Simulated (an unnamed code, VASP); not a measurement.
Timings for RuS3: PBEsol and r²SCAN

The system is a crystal of composition RuS3. A relaxation of cell and atoms at the r²SCAN level (8 atoms, 4×6×2 k mesh) took 8.6 min in the unnamed code, on 2 threads of an Intel Xeon at 2.5 GHz (Skylake/Cascade Lake).

Starting cell: 8 atoms, space group P2_1/m, edges of 4.980, 3.505 and 8.882 Å, angles of 90°, 97.4° and 90°, 19.22 Å³ per atom. Relaxation of cell and atoms, run with the unnamed code. Settings: plane waves to 500 eV with PAW; a 4×6×2 k mesh; no spin polarisation. r²SCAN took 8.6 min on 2 threads of an Intel Xeon at 2.5 GHz (Skylake/Cascade Lake). Result: relaxed volume 20.98 Å³/atom, gap 0.79 eV.

Starting cell: 8 atoms, space group P2_1/m, edges of 4.840, 3.427 and 8.721 Å, angles of 90°, 97.1° and 90°, 17.94 Å³ per atom. Relaxation of cell and atoms, run with VASP 6.6.1. Settings: plane waves to 600 eV with PAW (Ru_pv, S); a 4×6×4 k mesh; no spin polarisation. PBEsol result: relaxed volume 17.52 Å³/atom, no gap.

A busy host probably lengthened the run of PBEsol.

The r²SCAN run was launched with:
    dft run input.yaml --threads 2 --pin off --max-ram 5120MiB --backend cpu --events-out ev --progress --plain --runs-dir out

Times are wall-clock times, each measured once on a host shared with other jobs, which makes it rough. The unnamed code was a development build of December 2026, and later builds may differ in speed. Gaps are read on the k mesh, which can miss the band edges. The results hold for the settings shown, and need not be converged.
